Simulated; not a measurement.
# Si3NH7Br at 3 levels of theory: results, times and hardware

Si3NH7Br (SMILES [SiH3]N[Si-]([SiH3])Br) has 12 atoms, and is taken here with a charge of −1 and with spin multiplicity 1. A run at the PBE0-D4/def2-TZVPPD level (357 basis functions) needed 15 s, on 4 threads of an AMD EPYC (Zen 3). Every run below took under a minute.

Neighbour distances include: Si–Br 2.44 Å, Si–Si 2.26 Å, Si–N 1.69 to 1.81 Å, Si–H 1.47 to 1.49 Å. Single points, run with an electronic-structure code. Hardware for each run: 4 threads of an AMD EPYC (Zen 3).
- r²SCAN-D4 (def2-SVPD, 189 functions; no search from other starts): 5.8 s; energy −3500.96827 hartree
- HF (STO-3G, 57 functions): 1.6 s; energy −3459.22901 hartree

No ratio is drawn from the two times, since the runs differ in settings.

Another geometry was used too. Neighbour distances include: Si–Br 2.48 Å, Si–Si 2.40 Å, Si–N 1.73 to 1.82 Å, Si–H 1.50 to 1.51 Å. Single point, run with an electronic-structure code. Settings: def2-TZVPPD (357 functions). PBE0-D4 took 15 s on 4 threads of an AMD EPYC (Zen 3). Result: energy −3501.05827 hartree.

The PBE0-D4/def2-TZVPPD run was launched with `dft run input.yaml --threads 4 --pin off --max-ram 7830MiB --events-out events.jsonl --progress --plain --runs-dir runs`.

Each time is the wall time of a single run on a shared host, where other jobs can slow it. The times of the program are those of a development build of December 2026. Unless noted, its times include a search for a lower state from other starts. Results belong to these settings; their convergence is not shown here.
